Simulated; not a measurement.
HfAu at 2 levels of theory: results, times and hardware

The system is a crystal of composition HfAu. A relaxation of cell and atoms at the r²SCAN level (2 atoms, 6×6×4 k mesh) finished in 32 s, on 1 thread of a virtual AMD Turin (Zen 5). Every run below took under five minutes.

Starting cell: 2 atoms, space group P4/mmm, edges of 3.106, 3.106 and 4.071 Å, angles of 90°, 19.64 Å³ per atom. Relaxations of cell and atoms, run with an electronic-structure code. Settings: no spin polarisation.

Method  Basis        k mesh    Relaxed volume (Å³/atom)  Gap (eV)  Wall time  Hardware
PBE     PAW, 420 eV  18×18×14  19.51                     none      2.2 min    1 thread, Arm Neoverse V2
r²SCAN  PAW, 500 eV  6×6×4     18.95                     none      32 s       1 thread, virtual AMD Turin (Zen 5)

No ratio is drawn from the two times, since the runs differ in hardware and settings.

The r²SCAN run was launched with:
    dft run input.yaml --threads 1 --pin off --max-ram 3072MiB --backend cpu --events-out ev --progress --plain --runs-dir out

Times are wall-clock times, each measured once on a host shared with other jobs, which makes it rough. The program was a development build of December 2026, and later builds may differ in speed. Results belong to these settings; their convergence is not shown here.
